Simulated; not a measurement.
CH8S2Si2: results and run times by method

CH8S2Si2 (SMILES CSS[SiH2][SiH3]) has 13 atoms, and is taken here as neutral and with spin multiplicity 1. A run at the CCSD(T)/def2-TZVPP level (311 basis functions) needed 16 min, on 4 threads of an Arm Neoverse V1.

Neighbour distances include: S–S 2.06 Å, Si–S 2.15 Å, Si–Si 2.34 Å, C–S 1.80 Å. Single points, run with an electronic-structure code. Each run used 4 threads of an Arm Neoverse V1.

Method     Basis                       Energy (hartree)  Correlation energy (hartree)  HOMO–LUMO gap (eV)  Dipole (D)  Wall time  Notes
PBE-D4     def2-TZVPP (311 functions)  −1417.67727       –                             3.80                1.63        4.1 s      also forces
r²SCAN-D4  def2-TZVPP (311 functions)  −1418.23910       –                             4.22                1.71        9.0 s      also forces
PBE0-D4    def2-TZVPP (311 functions)  −1417.80849       –                             5.95                –           6.5 s
ωB97M-V    def2-TZVPP (311 functions)  −1418.24357       –                             10.12               1.63        21 s       also forces
ωB97X-V    def2-TZVPP (311 functions)  −1418.14732       –                             10.45               –           15 s
B2PLYP     def2-TZVPP (311 functions)  −1417.82628       –                             –                   –           10 s       21 frozen orbitals
MP2        def2-QZVPP (577 functions)  −1416.42121       −0.84497                      –                   –           42 s       21 frozen orbitals
CCSD(T)    def2-TZVPP (311 functions)  −1416.43449       −0.90066                      –                   –           16 min     21 frozen orbitals

With matching settings and hardware, r²SCAN-D4/def2-TZVPP took about 2.2 times as long as PBE-D4/def2-TZVPP, and ωB97M-V/def2-TZVPP about 5.1 times. No ratio to PBE-D4/def2-TZVPP is drawn for the other higher levels, since the runs differ in settings.

The CCSD(T)/def2-TZVPP run was launched with:
    dft run in.yaml --threads 4 --pin off --events-out ev --progress --plain --max-ram 10444MiB

Each time is the wall time of a single run on a shared host, where other jobs can slow it. The program was a development build of December 2026, and later builds may differ in speed. Unless noted, its times include a search for a lower state from other starts. The results hold for the settings shown, and need not be converged.
